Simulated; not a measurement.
# Timings for SnPH5S: HF and r²SCAN

SnPH5S has 8 atoms, and is taken here as neutral and with spin multiplicity 1. A run at the r²SCAN-D4/def2-SVP level (87 basis functions) finished in 1.6 s, on 2 threads of an Arm Neoverse V1.

Neighbour distances: Sn–S 2.42 Å, Sn–H 1.83 Å, S–H 1.33 Å, P–H 1.39 to 1.41 Å. No bond of normal length joins PH3 and SnH2S, which come within 2.85 Å. Single points, run with an electronic-structure code. Each run used 2 threads of an Arm Neoverse V1.

| Method | Basis | Energy (hartree) | Wall time | Notes |
| --- | --- | --- | --- | --- |
| r²SCAN-D4 | def2-SVP (87 functions) | −956.63604 | 1.6 s | no search from other starts; core potential |
| HF | STO-3G (50 functions) | −6696.24427 | 0.38 s |  |

No ratio is drawn from the two times, since the runs differ in settings.

The r²SCAN-D4/def2-SVP run was launched with `dft run input.yaml --threads 2 --pin off --max-ram 4350MiB --events-out events.jsonl --progress --plain --runs-dir runs`.

Times are wall-clock times, each measured once on a shared host, where other jobs can slow it. The times of the program are those of a development build of December 2026. Unless noted, its times include a search for a lower state from other starts. Results belong to these settings; their convergence is not shown here.
